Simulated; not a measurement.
# SnGeH4O at 3 levels of theory: results, times and hardware

SnGeH4O (SMILES [OH][Sn][GeH3]) has 7 atoms, and is taken here as neutral and with spin multiplicity 1. A run at the CCSD(T)/def2-TZVP level (153 basis functions) took 44 s, on 2 threads of an Intel Xeon Platinum 8259CL (Cascade Lake). Every run below took under a minute.

Neighbour distances: Sn–Ge 2.78 Å, Sn–O 2.04 Å, Ge–H 1.57 Å, O–H 0.98 Å. Single points, computed with an electronic-structure code. Settings: core potential. Each run used 2 threads of an Intel Xeon Platinum 8259CL (Cascade Lake).

| Method | Basis | Energy (hartree) | Correlation energy (hartree) | HOMO–LUMO gap (eV) | Dipole (D) | Wall time | Notes |
| --- | --- | --- | --- | --- | --- | --- | --- |
| PBE0 | def2-TZVPD (186 functions) | −2368.64701 | – | 3.63 | 1.63 | 6.6 s | also forces |
| CCSD(T) | def2-TZVP (153 functions) | −2366.79791 | −0.84415 | – | – | 44 s | 14 frozen orbitals |

No cost ratio is given, since the runs differ in settings.

Another geometry was used too. Neighbour distances: Sn–Ge 3.12 Å, Sn–O 1.99 Å, Ge–H 1.70 to 1.74 Å, O–H 0.95 Å. Single point, run with an electronic-structure code. Settings: def2-SVP (92 functions); no search from other starts; core potential. r²SCAN-D4 took 1.6 s on 2 threads of an Intel Xeon Platinum 8259CL (Cascade Lake). Result: energy −2368.61960 hartree, HOMO–LUMO gap 2.82 eV.

The CCSD(T)/def2-TZVP run was launched with `dft run input.yaml --threads 2 --pin off --max-ram 4350MiB --events-out events.jsonl --progress --plain --runs-dir runs`.

Times are wall-clock times, each measured once on a host shared with other jobs, which makes it rough. The program was a development build of December 2026, and later builds may differ in speed. Unless noted, its times include a search for a lower state from other starts. Results belong to these settings; their convergence is not shown here.
